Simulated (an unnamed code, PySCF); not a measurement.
# How long does CCSD(T) take for C4H7NS?

C4H7NS (SMILES CCC(S)C#N) has 13 atoms, and is taken here as neutral and with spin multiplicity 1. A run at the CCSD(T)/def2-SVP level (123 basis functions) finished in 16 s in the unnamed code, on 2 threads of an Intel Xeon at 2.7 GHz.

Neighbour distances include: C–S 1.85 Å, C–N 1.16 Å, C–C 1.46 to 1.54 Å, S–H 1.35 Å. Single points, run with the unnamed code. Each run used 2 threads of an Intel Xeon at 2.7 GHz.
- MP2 (def2-TZVPP, 295 functions; 10 frozen orbitals): 11 s; energy −608.64313 hartree, correlation energy −1.03860 hartree
- CCSD(T) (def2-SVP, 123 functions; 10 frozen orbitals): 16 s; energy −608.16218 hartree, correlation energy −0.93113 hartree

No ratio is drawn from the two times, since the runs differ in settings.

Another geometry was used too. Neighbour distances include: C–S 1.85 Å, C–N 1.14 Å, C–C 1.44 to 1.54 Å, S–H 1.33 Å. NMR calculation, run with PySCF 2.14.0 (with in-house routines). Settings: pcSseg-1 (144 functions); density fitting; PBE0. Result: mean C shielding 136.1 ppm, mean H shielding 29.97 ppm, HOMO–LUMO gap 7.17 eV.

Another geometry was used too. Neighbour distances include: C–S 1.86 Å, C–N 1.14 Å, C–C 1.44 to 1.53 Å, S–H 1.33 Å. Single point, run with the unnamed code. Settings: def2-SVP (123 functions); no search from other starts. r²SCAN-D4 took 3.3 s on 2 threads of an Intel Xeon at 2.7 GHz. Result: energy −609.12391 hartree.

The CCSD(T)/def2-SVP run was launched with `dft run input.yaml --threads 2 --pin off --max-ram 4350MiB --events-out events.jsonl --progress --plain --runs-dir runs`.

Times are wall-clock times, each measured once on a shared host, where other jobs can slow it. The times of the unnamed code are those of a development build of December 2026. Unless noted, its times include a search for a lower state from other starts. Results belong to these settings; their convergence is not shown here.
